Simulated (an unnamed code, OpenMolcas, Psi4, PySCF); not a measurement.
C3H4O2: results and run times by method

C3H4O2 (SMILES O=C1CCO1) has 9 atoms, and is taken here as neutral and with spin multiplicity 1. A run at the CCSD(T)/def2-SVP level (90 basis functions) took 33 s in the unnamed code, on 1 thread of an Intel Xeon Platinum 8259CL (Cascade Lake).

Neighbour distances: C–O 1.18 to 1.45 Å, C–C 1.52 to 1.53 Å, C–H 1.09 Å. Single points, computed with the unnamed code.

Method    Basis                    Energy (hartree)  Correlation energy (hartree)  HOMO–LUMO gap (eV)  Wall time  Hardware                                             Notes
BLYP      def2-SVP (90 functions)  −266.87885        –                             5.67                7.5 s      1 thread, Intel Xeon Platinum 8259CL (Cascade Lake)
PBE       def2-SVP (90 functions)  −266.65623        –                             5.67                8.4 s      1 thread, Intel Xeon Platinum 8259CL (Cascade Lake)
r²SCAN    def2-SVP (90 functions)  −266.81134        –                             6.28                14 s       1 thread, Intel Xeon Platinum 8259CL (Cascade Lake)
HF        def2-SVP (90 functions)  −265.43449        –                             16.75               5.1 s      1 thread, Intel Xeon Platinum 8259CL (Cascade Lake)
HSE06     def2-SVP (90 functions)  −266.65030        –                             7.64                9.3 s      1 thread, Intel Xeon Platinum 8259CL (Cascade Lake)
PBE0      def2-SVP (90 functions)  −266.66318        –                             8.44                8.7 s      1 thread, Intel Xeon Platinum 8259CL (Cascade Lake)
ωB97M-V   def2-SVP (90 functions)  −266.86037        –                             13.16               61 s       1 thread, Intel Xeon Platinum 8259CL (Cascade Lake)
B2PLYP    def2-SVP (90 functions)  −266.69609        –                             –                   14 s       1 thread, Intel Xeon Platinum 8259CL (Cascade Lake)  5 frozen orbitals
MP2       def2-SVP (90 functions)  −266.19336        −0.75887                      –                   6.6 s      1 thread, Intel Xeon Platinum 8259CL (Cascade Lake)  5 frozen orbitals
RPA@PBE   def2-SVP (90 functions)  −266.56024        −1.17261                      –                   14 s       1 thread, Intel Xeon Platinum 8259CL (Cascade Lake)  5 frozen orbitals
CCSD(T)   def2-SVP (90 functions)  −266.24869        −0.81420                      –                   33 s       1 thread, Intel Xeon Platinum 8259CL (Cascade Lake)  5 frozen orbitals
CCSDT     STO-3G (29 functions)    −262.52138        −0.31665                      –                   2.4 s      1 thread, Arm Neoverse V2                            5 frozen orbitals
CCSDT(Q)  STO-3G (29 functions)    −262.52168        −0.31695                      –                   4.2 s      1 thread, Arm Neoverse V2                            5 frozen orbitals

At the same numerical settings on the same kind of machine, B2PLYP/def2-SVP took about 1.7 times as long as PBE/def2-SVP, MP2/def2-SVP about 0.79 times and RPA@PBE/def2-SVP about 1.7 times. A ratio under one can come from fewer iterations or a quieter host. No ratio to PBE/def2-SVP is drawn for CCSD(T)/def2-SVP, CCSDT/STO-3G or CCSDT(Q)/STO-3G, since the runs differ in hardware or settings. MP2/def2-SVP gives 93 % of the correlation energy of CCSD(T)/def2-SVP.

The geometry is the same as above. Single points, computed with Psi4 1.11. Settings: def2-SVP (90 functions).

Method      Energy (hartree)  Correlation energy (hartree)  HOMO–LUMO gap (eV)  Dipole (D)  Notes
SVWN5       −264.82775        –                             5.63                3.91
TPSS        −267.00105        –                             5.88                3.90
HF          −265.43449        –                             16.75               4.78        also forces
BHLYP       −266.80317        –                             11.25               4.35
DSD-PBEP86  −266.42609        –                             –                   –           5 frozen orbitals; density fitting for correlation
MP2         −266.19336        −0.75887                      –                   –           5 frozen orbitals
MP3         −266.21015        −0.77565                      –                   –           5 frozen orbitals
CCSD(T)     −266.24869        −0.81420                      –                   –           5 frozen orbitals

MP2 gives 93 % of the correlation energy of CCSD(T).

Another geometry was used too. Neighbour distances: C–O 1.19 to 1.44 Å, C–C 1.52 to 1.53 Å, C–H 1.09 Å. NMR calculations, run with PySCF 2.14.0 (with in-house routines). Settings: density fitting. Each run used 1 thread of an Arm Neoverse V2.

Method  Basis                      Mean C shielding (ppm)  Mean H shielding (ppm)  HOMO–LUMO gap (eV)  Notes
LDA     pcSseg-1 (105 functions)   91.4                    27.44                   5.65                also field gradients
PBE0    def2-TZVP (179 functions)  98.6                    28.19                   8.36

Another geometry was used too. Neighbour distances: C–O 1.18 to 1.45 Å, C–C 1.52 to 1.53 Å, C–H 1.09 Å. No bond of normal length joins C3H3O2 and H, which come within 1.96 Å. The geometry need not be a minimum. Single points, run with OpenMolcas 26.06. Settings: def2-SVP (90 functions). Each run used 1 thread of an Arm Neoverse V2.

Method   Energy (hartree)  Correlation energy (hartree)  HOMO–LUMO gap (eV)  Dipole (D)  Notes
PBE      −266.54353        –                             3.73                3.13
r²SCAN   −266.69093        –                             4.14                3.38
HF       −265.28775        –                             12.15               4.18
B3LYP    −266.83418        –                             5.39                3.38
B2PLYP   −266.57153        –                             –                   –           5 frozen orbitals
MP2      −266.06391        −0.77615                      –                   –           5 frozen orbitals
CCSD(T)  −266.13122        −0.84346                      –                   –           5 frozen orbitals

MP2 gives 92 % of the correlation energy of CCSD(T).

The CCSD(T)/def2-SVP (unnamed code) run was launched with:
    dft run molecule.yaml --threads 1 --pin off --max-ram 3480MiB --events-out events.jsonl --progress --plain --runs-dir runs

Times are wall-clock times, each measured once on a shared host, where other jobs can slow it. The times of the unnamed code are those of a development build of December 2026. Unless noted, its times include a search for a lower state from other starts. Results belong to these settings; their convergence is not shown here.
